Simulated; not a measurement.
# SiNH3O: results and run times by method

SiNH3O (SMILES [NH-][SiH]O) has 6 atoms, and is taken here with a charge of −1 and with spin multiplicity 2. A run at the CCSD(T)/def2-SVPD level (91 basis functions) took 8.4 s, on 2 threads of an Arm Neoverse V2. Every run below took under ten seconds.

Neighbour distances include: Si–O 1.75 Å, Si–N 1.68 Å, Si–H 1.55 Å, O–H 0.97 Å. Single points, run with an electronic-structure code. Settings: unrestricted. Hardware for each run: 2 threads of an Arm Neoverse V2.
- PBE0 (def2-TZVPD, 147 functions; also forces): 3.3 s; energy −421.10120 hartree
- MP2 (def2-TZVPPD, 176 functions; 7 frozen orbitals): 2.1 s; energy −420.65249 hartree, correlation energy −0.58632 hartree
- CCSD(T) (def2-SVPD, 91 functions; 7 frozen orbitals): 8.4 s; energy −420.33279 hartree, correlation energy −0.52774 hartree

No ratio to PBE0/def2-TZVPD is drawn for MP2/def2-TZVPPD or CCSD(T)/def2-SVPD, since the runs differ in settings. The highest filled level lies above zero in at least one run, where the extra charge is then held only by the finite basis.

Another geometry was used too. Neighbour distances include: Si–O 1.70 Å, Si–N 1.66 Å, Si–H 1.53 Å, O–H 0.96 Å. Single point, run with an electronic-structure code. Settings: def2-SVPD (91 functions); unrestricted; no search from other starts. r²SCAN-D4 took 1.7 s on 2 threads of an Arm Neoverse V2. Result: energy −421.02177 hartree.

The CCSD(T)/def2-SVPD run was launched with `dft run input.yaml --threads 2 --pin off --max-ram 4350MiB --events-out events.jsonl --progress --plain --runs-dir runs`.

Each time is the wall time of a single run on a host shared with other jobs, which makes it rough. The times of the program are those of a development build of December 2026. Unless noted, its times include a search for a lower state from other starts. Results belong to these settings; their convergence is not shown here.
